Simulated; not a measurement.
# What HF and r²SCAN cost for C2HLiP

C2HLiP (SMILES [Li][CH+]C#P) has 5 atoms, and is taken here with a charge of +1 and with spin multiplicity 1. A run at the r²SCAN-D4/def2-SVP level (60 basis functions) finished in 2.0 s, on 1 thread of an AMD EPYC 7R43 (Zen 3). Every run below took under ten seconds.

Neighbour distances: C–P 1.63 Å, C–C 1.29 Å, Li–C 2.07 Å, C–H 1.08 Å. Single points, run with an electronic-structure code. Hardware for each run: 1 thread of an AMD EPYC 7R43 (Zen 3).

| Method | Basis | Energy (hartree) | HOMO–LUMO gap (eV) | Wall time | Notes |
| --- | --- | --- | --- | --- | --- |
| r²SCAN-D4 | def2-SVP (60 functions) | −425.09797 | 0.75 | 2.0 s | no search from other starts |
| HF | STO-3G (25 functions) | −419.36527 | – | 0.23 s |  |

No cost ratio is given, since the runs differ in settings.

The r²SCAN-D4/def2-SVP run was launched with `dft run input.yaml --threads 1 --pin off --max-ram 2610MiB --events-out events.jsonl --progress --plain --runs-dir runs`.

Each time is the wall time of a single run on a host shared with other jobs, which makes it rough. The times of the program are those of a development build of December 2026. Unless noted, its times include a search for a lower state from other starts. The results hold for the settings shown, and need not be converged.
